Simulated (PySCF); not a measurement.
# C5H8FO2: results and run times by method

C5H8FO2 (SMILES CCC(C)(F)C(=O)[O-]) has 16 atoms, and is taken here with a charge of −1 and with spin multiplicity 1. A TDDFT calculation at the PBE0/def2-SVPD level (233 basis functions) finished in 30 s in PySCF, on 1 thread of an AMD EPYC 7R13 (Zen 3). Every run below took under a minute.

Neighbour distances: C–F 1.41 Å, C–O 1.23 to 1.24 Å, C–C 1.52 to 1.61 Å, C–H 1.09 to 1.10 Å. TDDFT calculations with polarisability, computed with PySCF 2.14.0 (with in-house routines). Settings: def2-SVPD (233 functions); density fitting. Each run used 1 thread of an AMD EPYC 7R13 (Zen 3).
- CAM-B3LYP (1 singlet and 2 triplets): 35 s; lowest singlet excitation 5.64 eV, HOMO–LUMO gap 7.94 eV
- PBE0 (6 singlets and 2 triplets): 30 s; lowest singlet excitation 5.03 eV, HOMO–LUMO gap 5.88 eV

No ratio is drawn from the two times, since the runs differ in settings.

Each time is the wall time of a single run on a host shared with other jobs, which makes it rough. The results hold for the settings shown, and need not be converged.
